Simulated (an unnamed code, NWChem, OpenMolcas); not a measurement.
# C2H4AlFO: results and run times by method

C2H4AlFO (SMILES C=C[O][AlH][F]) has 9 atoms, and is taken here as neutral and with spin multiplicity 1. A run at the CCSD(T)/def2-SVP level (94 basis functions) took 35 s in the unnamed code, on 1 thread of an Arm Neoverse V1.

Neighbour distances include: Al–F 1.64 Å, Al–O 1.68 Å, C–O 1.35 Å, C–C 1.32 Å. Single points, computed with the unnamed code.

| Method | Basis | Energy (hartree) | Correlation energy (hartree) | HOMO–LUMO gap (eV) | Wall time | Hardware | Notes |
| --- | --- | --- | --- | --- | --- | --- | --- |
| PBE | def2-SVP (94 functions) | −495.51021 | – | 4.30 | 7.5 s | 1 thread, Arm Neoverse V1 |  |
| revPBE | def2-SVP (94 functions) | −495.79242 | – | 4.34 | 7.5 s | 1 thread, Arm Neoverse V1 |  |
| r²SCAN | def2-SVP (94 functions) | −495.77632 | – | 4.91 | 15 s | 1 thread, Arm Neoverse V1 |  |
| HF | def2-SVP (94 functions) | −494.10797 | – | 11.66 | 3.3 s | 1 thread, Arm Neoverse V1 |  |
| HSE06 | def2-SVP (94 functions) | −495.52643 | – | 5.52 | 9.6 s | 1 thread, Arm Neoverse V1 |  |
| PBE0 | def2-SVP (94 functions) | −495.54418 | – | 6.29 | 8.7 s | 1 thread, Arm Neoverse V1 |  |
| ωB97M-V | def2-SVP (94 functions) | −495.82908 | – | 10.22 | 1.7 min | 1 thread, Arm Neoverse V1 |  |
| PBE-QIDH | def2-SVP (94 functions) | −495.35551 | – | – | 13 s | 1 thread, Arm Neoverse V1 | 9 frozen orbitals |
| MP2 | def2-SVP (94 functions) | −494.79949 | −0.69152 | – | 3.9 s | 1 thread, Arm Neoverse V1 | 9 frozen orbitals |
| RPA@PBE | def2-SVP (94 functions) | −495.14413 | −1.08249 | – | 13 s | 1 thread, Arm Neoverse V1 | 9 frozen orbitals |
| CCSD(T) | def2-SVP (94 functions) | −494.85190 | −0.74393 | – | 35 s | 1 thread, Arm Neoverse V1 | 9 frozen orbitals |
| CCSDT | STO-6G (33 functions) | −493.19494 | −0.26177 | – | 50 s | 1 thread, AMD EPYC 9R45 (Zen 5) | no frozen orbitals; scalar-relativistic; also forces |

At the same numerical settings on the same kind of machine, PBE-QIDH/def2-SVP took about 1.7 times as long as PBE/def2-SVP, MP2/def2-SVP about 0.52 times and RPA@PBE/def2-SVP about 1.8 times. A ratio under one can come from fewer iterations or a quieter host. No ratio to PBE/def2-SVP is drawn for CCSD(T)/def2-SVP or CCSDT/STO-6G, since the runs differ in hardware or settings. MP2/def2-SVP gives 93 % of the correlation energy of CCSD(T)/def2-SVP.

The geometry is the same as above. Single points, computed with OpenMolcas 26.06. Settings: def2-SVP (94 functions). Hardware for each run: 1 thread of an AMD EPYC 7R43 (Zen 3).

| Method | Energy (hartree) | Correlation energy (hartree) | HOMO–LUMO gap (eV) | Dipole (D) | Notes |
| --- | --- | --- | --- | --- | --- |
| PBE | −495.51021 | – | 4.30 | 1.60 | also forces |
| r²SCAN | −495.77633 | – | 4.91 | 1.70 | also forces |
| HF | −494.10797 | – | 11.66 | 2.17 | also forces |
| B3LYP | −495.95661 | – | 5.79 | 1.76 | also forces |
| B2PLYP | −495.58820 | – | – | – | 9 frozen orbitals |
| MP2 | −494.79949 | −0.69152 | – | – | 9 frozen orbitals |
| CCSD(T) | −494.85190 | −0.74393 | – | – | 9 frozen orbitals |

MP2 gives 93 % of the correlation energy of CCSD(T).

The geometry is the same as above. Single points, computed with NWChem 7.3.0. Settings: def2-SVP (94 functions). Hardware for each run: 1 thread of an Intel Xeon Platinum 8259CL (Cascade Lake).

| Method | Energy (hartree) | Correlation energy (hartree) | HOMO–LUMO gap (eV) | Dipole (D) | Notes |
| --- | --- | --- | --- | --- | --- |
| PBE | −495.51021 | – | 4.30 | 1.60 | also forces |
| HF | −494.10797 | – | – | – | also forces |
| PBE0 | −495.54418 | – | – | – | also forces |
| MP2 | −494.79949 | −0.69152 | – | – | 9 frozen orbitals; also forces |
| CCSD(T) | −494.85190 | −0.74393 | – | – | 9 frozen orbitals |

MP2 gives 93 % of the correlation energy of CCSD(T).

The CCSD(T)/def2-SVP (unnamed code) run was launched with `dft run in.yaml --threads 1 --pin off --max-ram 3480MiB --events-out events.jsonl --progress --plain --runs-dir runs`.

Times are wall-clock times, each measured once on a host shared with other jobs, which makes it rough. The times of the unnamed code are those of a development build of December 2026. Unless noted, its times include a search for a lower state from other starts. The results hold for the settings shown, and need not be converged.
